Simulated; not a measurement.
# What PBE and r²SCAN cost for WGe

The system is a crystal of composition WGe. A run at the r²SCAN level (4 atoms, 12×12×6 k mesh) needed 14 s, on 1 thread of an Intel Xeon Gold 6455B (Sapphire Rapids). Every run below took under a minute.

Cell: 4 atoms, space group P4/nmm, edges of 3.266, 3.266 and 5.830 Å, angles of 90°, 15.55 Å³ per atom. Single points with forces and stress, computed with an electronic-structure code. Settings: a 12×12×6 k mesh; no spin polarisation. Each run used 1 thread of an Intel Xeon Gold 6455B (Sapphire Rapids).

| Method | Basis | Gap (eV) | Pressure (GPa) | Largest force (eV/Å) | Wall time | Notes |
| --- | --- | --- | --- | --- | --- | --- |
| PBE | PAW, 420 eV | none | 0.0 | 0.005 | 46 s | also bands on a path, DOS, Bader charges, populations and fields on a grid |
| r²SCAN | PAW, 500 eV | none | −4.6 | 0.107 | 14 s |  |

No ratio is drawn from the two times, since the runs differ in settings.

The r²SCAN run was launched with `dft run input.yaml --threads 1 --pin off --max-ram 2560MiB --backend cpu --events-out ev --progress --plain --runs-dir out`.

Each time is the wall time of a single run on a host shared with other jobs, which makes it rough. The program was a development build of December 2026, and later builds may differ in speed. The results hold for the settings shown, and need not be converged.
